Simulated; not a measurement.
The cost of calculations on CH5AlN

CH5AlN has 8 atoms, and is taken here with a charge of +1 and with spin multiplicity 1. A run at the r²SCAN-D4/def2-SVP level (71 basis functions) took 3.9 s, on 1 thread of an AMD EPYC (Zen 3). Every run below took under ten seconds.

Neighbour distances: Al–C 2.02 Å, C–N 1.32 Å, N–H 1.01 to 1.02 Å, C–H 1.12 Å. No bond of normal length joins CH3AlN, H and H, which come within 0.91 Å. Single points, run with an electronic-structure code. Each run used 1 thread of an AMD EPYC (Zen 3).

Method     Basis                    Energy (hartree)  HOMO–LUMO gap (eV)  Wall time  Notes
r²SCAN-D4  def2-SVP (71 functions)  −337.68401        1.53                3.9 s      no search from other starts
HF         STO-3G (24 functions)    −332.76921        –                   0.35 s

No ratio is drawn from the two times, since the runs differ in settings.

The r²SCAN-D4/def2-SVP run was launched with:
    dft run input.yaml --threads 1 --pin off --max-ram 2610MiB --events-out events.jsonl --progress --plain --runs-dir runs

Each time is the wall time of a single run on a host shared with other jobs, which makes it rough. The program was a development build of December 2026, and later builds may differ in speed. Unless noted, its times include a search for a lower state from other starts. Results belong to these settings; their convergence is not shown here.
